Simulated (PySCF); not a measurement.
# C5H12OP2 at 2 levels of theory: results, times and hardware

C5H12OP2 (SMILES OCP(CP)C1CC1) has 20 atoms, and is taken here as neutral and with spin multiplicity 1. An NMR calculation at the PBE0/pcSseg-1 level (210 basis functions) finished in 58 s in PySCF, on 1 thread of an Arm Neoverse N1. Every run below took under five minutes.

Neighbour distances include: C–P 1.82 to 1.87 Å, C–O 1.40 Å, C–C 1.49 to 1.51 Å, P–H 1.43 Å. NMR calculations, run with PySCF 2.14.0 (with in-house routines). Settings: pcSseg-1 (210 functions); density fitting. Hardware for each run: 1 thread of an Arm Neoverse N1.

| Method | Mean C shielding (ppm) | Mean H shielding (ppm) | HOMO–LUMO gap (eV) | Wall time | Notes |
| --- | --- | --- | --- | --- | --- |
| KT2 | 161.5 | 29.54 | 5.06 | 82 s |  |
| PBE0 | 164.6 | 29.49 | 7.18 | 58 s | continuum solvent, dichloromethane |

No cost ratio is given, since the runs differ in settings.

Each time is the wall time of a single run on a host shared with other jobs, which makes it rough. Results belong to these settings; their convergence is not shown here.
